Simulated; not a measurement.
# Timings for Rb2K2: PBE, PBE0 and more

Rb2K2 has 4 atoms, and is taken here with a charge of +1 and with spin multiplicity 2. A run at the PBE0-D4/def2-SVP level (96 basis functions) needed 18 s, on 4 threads of an Arm Neoverse V2.

Neighbour distances: Rb–Rb 4.54 Å, Rb–K 4.80 Å. Single points, run with an electronic-structure code. Settings: unrestricted; core potential. Hardware for each run: 4 threads of an Arm Neoverse V2.

| Method | Basis | Energy (hartree) | Wall time | Notes |
| --- | --- | --- | --- | --- |
| LDA | def2-TZVPP | −1244.24645 | 10 s |  |
| PBE-D4 | def2-TZVPP | −1247.47215 | 30 s |  |
| r²SCAN-D4 | def2-TZVPP | −1247.85502 | 66 s |  |
| B3LYP-D4 | def2-TZVPP | −1247.96226 | 45 s |  |
| PBE0-D4 | def2-SVP (96 functions) | −1247.41012 | 18 s |  |
| ωB97M-V | def2-TZVPP | −1247.72699 | 24 s |  |
| B2PLYP | def2-TZVPP | −1247.45330 | 18 s | 10 frozen orbitals |

No ratio to PBE-D4/def2-TZVPP is drawn for the higher levels, because of different settings or searches for a lower state.

The PBE0-D4/def2-SVP run was launched with `dft run input.yaml --threads 4 --pin off --max-ram 10240MiB --backend cpu --events-out ev --progress --plain --runs-dir out`.

Each time is the wall time of a single run on a host shared with other jobs, which makes it rough. The program was a development build of December 2026, and later builds may differ in speed. Unless noted, its times include a search for a lower state from other starts. Results belong to these settings; their convergence is not shown here.
